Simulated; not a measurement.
# What PBE and HSE06 cost for Ga3BAs4

The system is a crystal of composition Ga3BAs4. A run at the HSE06 level (8 atoms, 4×4×4 k mesh) finished in 5.0 min, on 4 threads of an Arm Neoverse V1.

Cell: 8 atoms, space group R3m, edges of 12.881 Å, angles of 17.2°, 20.49 Å³ per atom. Single points with forces, stress and bands on a path, run with an electronic-structure code. Settings: no spin polarisation. Each run used 4 threads of an Arm Neoverse V1.
- PBE (plane waves to 420 eV with PAW; 8×8×8 mesh): 31 s; gap 0.05 eV, pressure 2.7 GPa, largest force 0.188 eV/Å
- r²SCAN (plane waves to 500 eV with PAW; 8×8×8 mesh): 41 s; gap 0.25 eV, pressure 0.0 GPa, largest force 0.000 eV/Å
- HSE06 (plane waves to 420 eV with PAW; 4×4×4 mesh): 5.0 min; gap 0.72 eV, pressure 0.5 GPa, largest force 0.168 eV/Å

No ratio to PBE is drawn for r²SCAN or HSE06, since the runs differ in settings.

Starting cell: 8 atoms, space group R3m, edges of 13.035 Å, angles of 17.2°, 21.21 Å³ per atom. Relaxation of cell and atoms, computed with an electronic-structure code. Settings: plane waves to 500 eV with PAW; an 8×8×8 k mesh; no spin polarisation. r²SCAN took 3.4 min on 4 threads of an Arm Neoverse V1. Result: relaxed volume 20.49 Å³/atom, gap 0.25 eV.

The HSE06 run was launched with `dft run input.yaml --threads 4 --pin off --max-ram 6451MiB --backend cpu --events-out ev --progress --plain --runs-dir out`.

Each time is the wall time of a single run on a host shared with other jobs, which makes it rough. The times of the program are those of a development build of December 2026. Gaps are read on the k mesh, which can miss the band edges. Results belong to these settings; their convergence is not shown here.
